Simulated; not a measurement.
# The cost of calculations on MoAl31P32

The system is a supercell of composition MoAl31P32. A run at the HSE06 level (64 atoms, 1×1×1 shifted k mesh) took 37 s, on one NVIDIA GB200 GPU and 8 threads of an Arm Neoverse V2. Every run below took under a minute.

Cell: 64 atoms, edges of 10.940 Å, angles of 90°, 20.46 Å³ per atom. Single point with forces, populations and analysis of states, computed with an electronic-structure code. Settings: plane waves to 420 eV with PAW; a 1×1×1 shifted k mesh; spin-polarised; symmetry off. HSE06 took 37 s on one NVIDIA GB200 GPU and 8 threads of an Arm Neoverse V2. Result: largest force 0.453 eV/Å.

At one k point in this cell, the results of HSE06 may be off.

Starting cell: 64 atoms, edges of 10.940 Å, angles of 90°, 20.46 Å³ per atom. Its atoms' positions may differ from those above. Relaxation of the atoms, run with an electronic-structure code. Further output: populations. Settings: plane waves to 420 eV with PAW; a 1×1×1 shifted k mesh; spin-polarised; symmetry off. PBEsol took 7.0 s on one NVIDIA GB200 GPU and 8 threads of an Arm Neoverse V2. Result: gap 0.07 eV, net moment 1.00 μB.

The HSE06 run was launched with `dft run in.yaml --threads 8 --pin off --max-ram 118750MiB --runs-dir r --events-out ev --progress --plain --backend cuda --devices 0, --max-vram 170GiB`.

Each time is the wall time of a single run on a shared host, where other jobs can slow it. Other jobs may have used the GPU too. The program was a development build of December 2026, and later builds may differ in speed. With spin, its times can include a search for a lower state. Gaps lie between the cell's highest filled and lowest empty level on the k mesh. Results belong to these settings; their convergence is not shown here.
